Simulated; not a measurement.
C5H11Ga at 3 levels of theory: results, times and hardware

C5H11Ga (SMILES C=C(C)[CH2][GaH][CH3]) has 17 atoms, and is taken here as neutral and with spin multiplicity 1. A run at the CCSD(T)/def2-SVP level (157 basis functions) finished in 46 s, on 4 threads of an Arm Neoverse V1.

Neighbour distances: Ga–C 1.96 to 1.99 Å, C–C 1.35 to 1.50 Å, Ga–H 1.57 Å, C–H 1.09 to 1.11 Å. Single points, run with an electronic-structure code. Each one ran with 4 threads of an Arm Neoverse V1.

Method   Basis                       Energy (hartree)  Correlation energy (hartree)  Wall time  Notes
MP2      def2-TZVPP (357 functions)  −2120.12966       −1.09344                      11 s       14 frozen orbitals
CCSD(T)  def2-SVP (157 functions)    −2119.58974       −1.01505                      46 s       14 frozen orbitals

No cost ratio is given, since the runs differ in settings.

Another geometry was used too. Neighbour distances: Ga–C 2.03 to 2.07 Å, C–C 1.33 to 1.50 Å, Ga–H 1.61 Å, C–H 1.08 to 1.10 Å. Single point, run with an electronic-structure code. Settings: def2-SVP (157 functions); no search from other starts. r²SCAN-D4 took 2.5 s on 4 threads of an Arm Neoverse V1. Result: energy −2121.45079 hartree.

The CCSD(T)/def2-SVP run was launched with:
    dft run input.yaml --threads 4 --pin off --max-ram 7830MiB --events-out events.jsonl --progress --plain --runs-dir runs

Times are wall-clock times, each measured once on a host shared with other jobs, which makes it rough. The times of the program are those of a development build of December 2026. Unless noted, its times include a search for a lower state from other starts. Results belong to these settings; their convergence is not shown here.
